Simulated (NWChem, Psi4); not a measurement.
# The cost of calculations on C2H3FO

C2H3FO (SMILES CO[C]F) has 7 atoms, and is taken here as neutral and with spin multiplicity 3, which need not be its ground state. A run at the MP3/6-311+G** level (106 basis functions) needed 14 s in Psi4, on 1 thread of an Intel Xeon Platinum 8375C (Ice Lake).

Neighbour distances: C–F 1.35 Å, C–O 1.31 to 1.45 Å, C–H 1.09 Å. Single points, run with Psi4 1.11. Settings: unrestricted.

| Method | Basis | Energy (hartree) | Correlation energy (hartree) | Dipole (D) | Wall time | Hardware | Notes |
| --- | --- | --- | --- | --- | --- | --- | --- |
| HF | 3-21G (42 functions) | −250.27409 | – | 2.88 | 1.5 s | 1 thread, AMD EPYC 9R45 (Zen 5) | also forces |
| B3LYP | 6-31G* (66 functions) | −252.91023 | – | 2.37 | 14 s | 1 thread, AMD EPYC 9R45 (Zen 5) | Cartesian functions |
| HSE06 | 6-311+G** (106 functions) | −252.74747 | – | 2.60 | 52 s | 1 thread, AMD EPYC 9R45 (Zen 5) | also forces |
| DSD-PBEP86 | 6-311+G** (106 functions) | −252.54508 | – | – | 32 s | 1 thread, Intel Xeon Platinum 8375C (Ice Lake) | 4 frozen orbitals |
| MP3 | 6-311+G** (106 functions) | −252.37954 | −0.65586 | – | 14 s | 1 thread, Intel Xeon Platinum 8375C (Ice Lake) | 4 frozen orbitals |

With matching settings and hardware, MP3/6-311+G** took about 0.44 times as long as DSD-PBEP86/6-311+G**. A ratio under one can come from fewer iterations or a quieter host.

The geometry is the same as above. Single points with forces, run with NWChem 7.3.0. Settings: 6-31G* (62 functions); unrestricted. Each one ran with 1 thread of an AMD EPYC 9R45 (Zen 5).

| Method | Energy (hartree) | Dipole (D) |
| --- | --- | --- |
| PBE | −252.63139 | 2.25 |
| B3LYP | −252.90644 | 2.37 |

At the same numerical settings on the same kind of machine, B3LYP took about as long as PBE.

The MP3/6-311+G** run was launched with `python run.py`.

Each time is the wall time of a single run on a shared host, where other jobs can slow it. The results hold for the settings shown, and need not be converged.
